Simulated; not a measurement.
# Timings for GaN3H3Cl: HF and r²SCAN

GaN3H3Cl has 8 atoms, and is taken here as neutral and with spin multiplicity 1. A run at the r²SCAN-D4/def2-SVP level (107 basis functions) needed 2.1 s, on 2 threads of an Arm Neoverse V1. Every run below took under ten seconds.

Neighbour distances: Ga–Cl 2.09 Å, Ga–N 1.76 to 2.13 Å, N–N 1.25 Å, N–H 1.02 to 1.03 Å. Single points, computed with an electronic-structure code. Each one ran with 2 threads of an Arm Neoverse V1.
- r²SCAN-D4 (def2-SVP, 107 functions; no search from other starts): 2.1 s; energy −2550.42726 hartree
- HF (STO-3G, 45 functions): 0.26 s; energy −2518.34358 hartree

No cost ratio is given, since the runs differ in settings.

The r²SCAN-D4/def2-SVP run was launched with `dft run input.yaml --threads 2 --pin off --max-ram 4350MiB --events-out events.jsonl --progress --plain --runs-dir runs`.

Each time is the wall time of a single run on a shared host, where other jobs can slow it. The times of the program are those of a development build of December 2026. Unless noted, its times include a search for a lower state from other starts. The results hold for the settings shown, and need not be converged.
